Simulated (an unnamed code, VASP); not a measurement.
# What r²SCAN cost for La3ScSb4

The system is a crystal of composition La3ScSb4. A relaxation of cell and atoms at the r²SCAN+rVV10 level (8 atoms, 4×4×4 k mesh) finished in 39 min in VASP, with 1 MPI rank on an AMD EPYC (Zen 5).

Starting cell: 8 atoms, space group Pm-3m, edges of 6.322 Å, angles of 90°, 31.58 Å³ per atom. Relaxation of cell and atoms, computed with VASP 6.6.1. Settings: plane waves to 550 eV with PAW (La, Sb, Sc_sv); a 4×4×4 k mesh; no spin polarisation. r²SCAN+rVV10 took 39 min with 1 MPI rank on an AMD EPYC (Zen 5). Result: relaxed volume 32.86 Å³/atom, gap 0.11 eV.

The time of r²SCAN+rVV10 includes a first relaxation with PBE, which took 5.0 min.

Starting cell: 8 atoms, space group Pm-3m, edges of 6.164 Å, angles of 90°, 29.27 Å³ per atom. Relaxation of cell and atoms, run with the unnamed code. Settings: plane waves to 420 eV with PAW; a 4×4×4 k mesh; no spin polarisation. PBEsol result: relaxed volume 31.58 Å³/atom, no gap.

Each step of the r²SCAN+rVV10 run was launched with `mpirun -np 1 vasp_std > vasp.out`.

Times are wall-clock times, each measured once on a host shared with other jobs, which makes it rough. Gaps are read on the k mesh, which can miss the band edges. Results belong to these settings; their convergence is not shown here.
